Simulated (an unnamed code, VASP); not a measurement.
# HfSi2N4 at 2 levels of theory: results, times and hardware

The system is a crystal of composition HfSi2N4. A relaxation of cell and atoms at the r²SCAN+rVV10 level (7 atoms, 8×8×8 k mesh) finished in 15 s in the unnamed code, on 4 threads of an AMD EPYC 9R45 (Zen 5).

Starting cell: 7 atoms, space group R-3m, edges of 9.742 Å, angles of 18°, 10.99 Å³ per atom. Relaxation of cell and atoms, run with the unnamed code. Settings: plane waves to 500 eV with PAW; an 8×8×8 k mesh; no spin polarisation. r²SCAN+rVV10 took 15 s on 4 threads of an AMD EPYC 9R45 (Zen 5). Result: relaxed volume 10.92 Å³/atom, gap 2.03 eV.

The cell is the same as at the start above. Single point with forces and stress, run with VASP 6.6.1. Settings: plane waves to 600 eV with PAW (Hf_pv, N, Si); an 8×8×8 k mesh; no spin polarisation; PBEsol. Result: gap 1.60 eV, pressure −0.7 GPa, largest force 0.155 eV/Å.

The r²SCAN+rVV10 run was launched with `dft run input.yaml --threads 4 --pin off --max-ram 4608MiB --backend cpu --events-out ev --progress --plain --runs-dir out`.

Each time is the wall time of a single run on a shared host, where other jobs can slow it. The times of the unnamed code are those of a development build of December 2026. Gaps are read on the k mesh, which can miss the band edges. The results hold for the settings shown, and need not be converged.
